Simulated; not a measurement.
# CHGeP at 11 levels of theory: results, times and hardware

CHGeP has 4 atoms, and is taken here as neutral and with spin multiplicity 5, which need not be its ground state. A run at the CCSDT(Q)/cc-pVDZ level (64 basis functions) needed 2.5 min, on 1 thread of an Arm Neoverse V2. Every run below took under five minutes.

Neighbour distances: Ge–P 2.08 Å, Ge–C 1.75 Å, C–H 1.08 Å. Single points, run with an electronic-structure code. Settings: cc-pVDZ (64 functions); unrestricted. Hardware for each run: 1 thread of an Arm Neoverse V2.

| Method | Energy (hartree) | Correlation energy (hartree) | Dipole (D) | Wall time | Notes |
| --- | --- | --- | --- | --- | --- |
| PBE | −2456.23799 | – | – | 15 s |  |
| r²SCAN | −2456.70827 | – | 1.53 | 43 s | also forces |
| HF | −2454.31771 | – | – | 8.0 s |  |
| B3LYP | −2456.81957 | – | – | 15 s |  |
| BHLYP | −2456.71770 | – | – | 9.0 s |  |
| r²SCANh | −2456.69799 | – | – | 30 s |  |
| B2PLYP | −2456.16340 | – | – | 11 s | 20 frozen orbitals |
| RPA@PBE | −2454.73245 | −0.46410 | – | 22 s | 20 frozen orbitals |
| BCCD | −2454.59415 | −0.27643 | – | 55 s | 20 frozen orbitals |
| CCSD(T) | −2454.60695 | −0.28923 | – | 63 s | 20 frozen orbitals; also forces |
| CCSDT(Q) | −2454.61291 | −0.29519 | – | 2.5 min | 20 frozen orbitals |

No ratio to PBE is drawn for the higher levels, because of different settings or searches for a lower state. ⟨S²⟩ of the unrestricted determinant reaches 6.31, against 6.00 for a pure spin state. CCSDT(Q) lies 5.96 millihartree below CCSD(T).

The CCSDT(Q) run was launched with `dft run in.yaml --threads 1 --pin off --events-out ev --progress --plain --max-ram 2393MiB`.

Each time is the wall time of a single run on a shared host, where other jobs can slow it. The times of the program are those of a development build of December 2026. Unless noted, its times include a search for a lower state from other starts. The results hold for the settings shown, and need not be converged.
